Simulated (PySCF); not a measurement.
# How long does HSE06 take for C3H2AgN2?

C3H2AgN2 has 8 atoms, and is taken here with a charge of +1 and with spin multiplicity 1. A run at the HSE06/def2-TZVP level (207 basis functions) finished in 30 s in PySCF, on 1 thread of an AMD EPYC 7B13 (Zen 3). Every run below took under a minute.

Neighbour distances: Ag–N 2.14 Å, C–N 1.15 Å, C–C 1.46 Å, C–H 1.10 Å. Single points, run with PySCF 2.14.0 (with in-house routines). Settings: def2-TZVP (207 functions); density fitting; core potential. Each one ran with 1 thread of an AMD EPYC 7B13 (Zen 3).
- LDA: 21 s; energy −369.60864 hartree, HOMO–LUMO gap 3.15 eV
- HF: 3.8 s; energy −369.64628 hartree, HOMO–LUMO gap 12.16 eV
- BHandHLYP: 8.2 s; energy −371.58971 hartree, HOMO–LUMO gap 7.79 eV
- HSE06: 30 s; energy −371.55579 hartree, HOMO–LUMO gap 4.90 eV
- PBE0-D3(BJ): 9.0 s; energy −371.54366 hartree, HOMO–LUMO gap 5.72 eV

At the same numerical settings on the same kind of machine, PBE0-D3(BJ) took about 0.44 times as long as LDA. A ratio under one can come from fewer iterations or a quieter host.

Times are wall-clock times, each measured once on a host shared with other jobs, which makes it rough. The results hold for the settings shown, and need not be converged.
